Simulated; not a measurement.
# The cost of calculations on CH6AlNZn

CH6AlNZn has 10 atoms, and is taken here as neutral and with spin multiplicity 1. A run at the r²SCAN-D4/def2-SVP level (107 basis functions) needed 2.6 s, on 2 threads of an Arm Neoverse V1. Every run below took under ten seconds.

Neighbour distances include: Zn–Al 2.77 Å, Zn–C 2.27 Å, Al–N 1.94 Å, C–N 1.32 Å. Single points, run with an electronic-structure code. Each run used 2 threads of an Arm Neoverse V1.

| Method | Basis | Energy (hartree) | Wall time | Notes |
| --- | --- | --- | --- | --- |
| r²SCAN-D4 | def2-SVP (107 functions) | −2117.74709 | 2.6 s | no search from other starts |
| HF | STO-3G (43 functions) | −2090.81549 | 0.95 s |  |

No ratio is drawn from the two times, since the runs differ in settings.

The r²SCAN-D4/def2-SVP run was launched with `dft run input.yaml --threads 2 --pin off --max-ram 4350MiB --events-out events.jsonl --progress --plain --runs-dir runs`.

Times are wall-clock times, each measured once on a host shared with other jobs, which makes it rough. The times of the program are those of a development build of December 2026. Unless noted, its times include a search for a lower state from other starts. Results belong to these settings; their convergence is not shown here.
